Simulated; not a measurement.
# The cost of calculations on Si3H4Te

Si3H4Te has 8 atoms, and is taken here as neutral and with spin multiplicity 1. A run at the CCSD(T)/def2-SVP level (100 basis functions) took 4.2 s, on 2 threads of an Intel Xeon 6975P-C (Granite Rapids). Every run below took under ten seconds.

Neighbour distances: Si–Te 2.49 to 2.52 Å, Si–Si 2.33 to 2.37 Å, Si–H 1.49 to 1.50 Å. Single points, run with an electronic-structure code. Settings: core potential. Each run used 2 threads of an Intel Xeon 6975P-C (Granite Rapids).

| Method | Basis | Energy (hartree) | Correlation energy (hartree) | HOMO–LUMO gap (eV) | Dipole (D) | Wall time | Notes |
| --- | --- | --- | --- | --- | --- | --- | --- |
| PBE0 | def2-TZVPD (224 functions) | −1138.58555 | – | 3.49 | 0.48 | 5.7 s | also forces |
| MP2 | def2-TZVPP (232 functions) | −1136.96156 | −0.80933 | – | – | 4.5 s | 19 frozen orbitals |
| CCSD(T) | def2-SVP (100 functions) | −1136.30487 | −0.46831 | – | – | 4.2 s | 19 frozen orbitals |

No ratio to PBE0/def2-TZVPD is drawn for MP2/def2-TZVPP or CCSD(T)/def2-SVP, since the runs differ in settings.

The CCSD(T)/def2-SVP run was launched with `dft run input.yaml --threads 2 --pin off --max-ram 4350MiB --events-out events.jsonl --progress --plain --runs-dir runs`.

Each time is the wall time of a single run on a shared host, where other jobs can slow it. The program was a development build of December 2026, and later builds may differ in speed. Unless noted, its times include a search for a lower state from other starts. The results hold for the settings shown, and need not be converged.
